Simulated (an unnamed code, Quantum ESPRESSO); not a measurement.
# RbCu3S2: results and run times by method

The system is a crystal of composition RbCu3S2. A relaxation of cell and atoms at the r²SCAN+rVV10 level (6 atoms, 6×6×6 k mesh) needed 78 s in the unnamed code, on 2 threads of an Intel Xeon Platinum 8259CL (Cascade Lake).

Starting cell: 6 atoms, space group P6/mmm, edges of 5.882, 5.882 and 3.418 Å, angles of 90°, 90° and 120°, 17.07 Å³ per atom. Relaxation of cell and atoms, run with the unnamed code. Further output: fields on a grid. Settings: plane waves to 500 eV with PAW; a 6×6×6 k mesh; no spin polarisation. r²SCAN+rVV10 took 78 s on 2 threads of an Intel Xeon Platinum 8259CL (Cascade Lake). Result: relaxed volume 17.58 Å³/atom, no gap.

Another cell: 6 atoms, space group P6/mmm, edges of 6.092, 6.092 and 3.691 Å, angles of 90°, 90° and 120°, 19.77 Å³ per atom. Single point with forces and stress, run with Quantum ESPRESSO 7.5. Settings: plane waves to 816 eV with SSSP 1.3 efficiency PBE; a 5×5×7 k mesh; no spin polarisation. Result: no gap, pressure −4.3 GPa.

The r²SCAN+rVV10 run was launched with `dft run input.yaml --threads 2 --pin off --max-ram 2211MiB --backend cpu --events-out ev --progress --plain --runs-dir out`.

Each time is the wall time of a single run on a shared host, where other jobs can slow it. The times of the unnamed code are those of a development build of December 2026. Results belong to these settings; their convergence is not shown here.
